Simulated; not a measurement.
# Timings for C2Cl2Si: PBE, CCSD(T) and more

C2Cl2Si has 5 atoms, and is taken here as neutral and with spin multiplicity 1. A run at the CCSD(T)/def2-SVP level (82 basis functions) took 2.1 s, on 1 thread of an Arm Neoverse V2. Every run below took under ten seconds.

Neighbour distances: Si–Cl 2.01 Å, Si–C 1.68 Å, C–C 1.27 Å. Single points, computed with an electronic-structure code. Settings: def2-SVP (82 functions). Each run used 1 thread of an Arm Neoverse V2.

| Method | Energy (hartree) | Correlation energy (hartree) | Wall time | Notes |
| --- | --- | --- | --- | --- |
| PBE | −1284.97373 | – | 1.4 s |  |
| SVWN5 | −1280.77831 | – | 0.82 s |  |
| r²SCAN | −1285.46548 | – | 3.3 s |  |
| HF | −1283.16192 | – | 0.60 s |  |
| B3LYP | −1285.63529 | – | 1.9 s |  |
| PBE0-D4 | −1285.07915 | – | 1.9 s |  |
| ωB97M-V | −1285.51797 | – | 9.0 s |  |
| B2PLYP | −1285.09503 | – | 3.3 s | 17 frozen orbitals |
| MP2 | −1283.73664 | −0.57472 | 0.88 s | 17 frozen orbitals |
| RPA@PBE | −1284.04432 | −0.93155 | 2.7 s | 17 frozen orbitals |
| CCSD(T) | −1283.79781 | −0.63589 | 2.1 s | 17 frozen orbitals |

On like hardware and at like settings, ωB97M-V took about 6.4 times as long as PBE, B2PLYP about 2.3 times and RPA@PBE about 1.9 times. No ratio to PBE is drawn for MP2 or CCSD(T), since the runs differ in settings. MP2 gives 90 % of the correlation energy of CCSD(T).

The CCSD(T) run was launched with `dft run molecule.yaml --threads 1 --pin off --max-ram 3480MiB --events-out events.jsonl --progress --plain --runs-dir runs`.

Times are wall-clock times, each measured once on a host shared with other jobs, which makes it rough. The program was a development build of December 2026, and later builds may differ in speed. Unless noted, its times include a search for a lower state from other starts. The results hold for the settings shown, and need not be converged.
